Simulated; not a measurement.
# What HF and r²SCAN cost for C2HOS

C2HOS (SMILES OC#C[S-]) has 5 atoms, and is taken here with a charge of −1 and with spin multiplicity 1. A run at the r²SCAN-D4/def2-SVPD level (98 basis functions) finished in 1.2 s, on 1 thread of an Intel Xeon 6975P-C (Granite Rapids). Every run below took under ten seconds.

Neighbour distances: C–S 1.65 Å, C–O 1.37 Å, C–C 1.22 Å, O–H 0.96 Å. Single points, computed with an electronic-structure code. Hardware for each run: 1 thread of an Intel Xeon 6975P-C (Granite Rapids).

| Method | Basis | Energy (hartree) | Wall time | Notes |
| --- | --- | --- | --- | --- |
| r²SCAN-D4 | def2-SVPD (98 functions) | −549.85246 | 1.2 s | no search from other starts |
| HF | STO-3G (25 functions) | −542.14116 | 0.10 s |  |

No ratio is drawn from the two times, since the runs differ in settings.

The r²SCAN-D4/def2-SVPD run was launched with `dft run input.yaml --threads 1 --pin off --max-ram 2610MiB --events-out events.jsonl --progress --plain --runs-dir runs`.

Each time is the wall time of a single run on a shared host, where other jobs can slow it. The times of the program are those of a development build of December 2026. Unless noted, its times include a search for a lower state from other starts. The results hold for the settings shown, and need not be converged.
